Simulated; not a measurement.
# GaBSiH4SClF: results and run times by method

GaBSiH4SClF (SMILES FB(Cl)[SiH](S)[GaH2]) has 10 atoms, and is taken here as neutral and with spin multiplicity 1. A run at the CCSD(T)/def2-SVP level (134 basis functions) finished in 8.0 s, on 4 threads of an Intel Xeon 6975P-C (Granite Rapids). Every run below took under ten seconds.

Neighbour distances include: Ga–Si 2.42 Å, Si–S 2.15 Å, B–Cl 1.80 Å, B–Si 2.02 Å. Single points, computed with an electronic-structure code. Each run used 4 threads of an Intel Xeon 6975P-C (Granite Rapids).

| Method | Basis | Energy (hartree) | Correlation energy (hartree) | HOMO–LUMO gap (eV) | Dipole (D) | Wall time | Notes |
| --- | --- | --- | --- | --- | --- | --- | --- |
| LDA | def2-TZVPP (292 functions) | −3192.06454 | – | 2.86 | – | 1.5 s |  |
| BLYP-D4 | def2-TZVPP (292 functions) | −3200.09644 | – | 3.02 | – | 2.0 s |  |
| B97M-V | def2-TZVPP (292 functions) | −3199.35661 | – | 3.48 | – | 7.0 s |  |
| r²SCAN-D4 | def2-TZVPP (292 functions) | −3199.89104 | – | 3.44 | 0.41 | 4.0 s | also forces |
| HSE06-D4 | def2-TZVPP (292 functions) | −3199.22421 | – | 4.20 | – | 4.1 s |  |
| LC-ωPBE | def2-TZVPP (292 functions) | −3199.37638 | – | 9.73 | – | 2.9 s |  |
| PBE0-D4 | def2-TZVPP (292 functions) | −3199.25278 | – | 4.96 | – | 3.9 s |  |
| B2PLYP | def2-TZVPP (292 functions) | −3199.21251 | – | – | – | 6.5 s | 26 frozen orbitals |
| MP2 | def2-TZVPP (292 functions) | −3196.92015 | −1.05740 | – | – | 4.7 s | 26 frozen orbitals |
| RPA@PBE | def2-TZVPP (292 functions) | −3197.50196 | −1.73845 | – | – | 6.0 s | 26 frozen orbitals |
| CCSD(T) | def2-SVP (134 functions) | −3195.97547 | −0.91225 | – | – | 8.0 s | 26 frozen orbitals |

At the same numerical settings on the same kind of machine, B2PLYP/def2-TZVPP took about 4.3 times as long as LDA/def2-TZVPP, MP2/def2-TZVPP about 3.1 times and RPA@PBE/def2-TZVPP about 4.0 times. No ratio to LDA/def2-TZVPP is drawn for r²SCAN-D4/def2-TZVPP or CCSD(T)/def2-SVP, since the runs differ in settings.

The CCSD(T)/def2-SVP run was launched with `dft run in.yaml --threads 4 --pin off --events-out ev --progress --plain --max-ram 10444MiB`.

Each time is the wall time of a single run on a host shared with other jobs, which makes it rough. The times of the program are those of a development build of December 2026. Unless noted, its times include a search for a lower state from other starts. The results hold for the settings shown, and need not be converged.
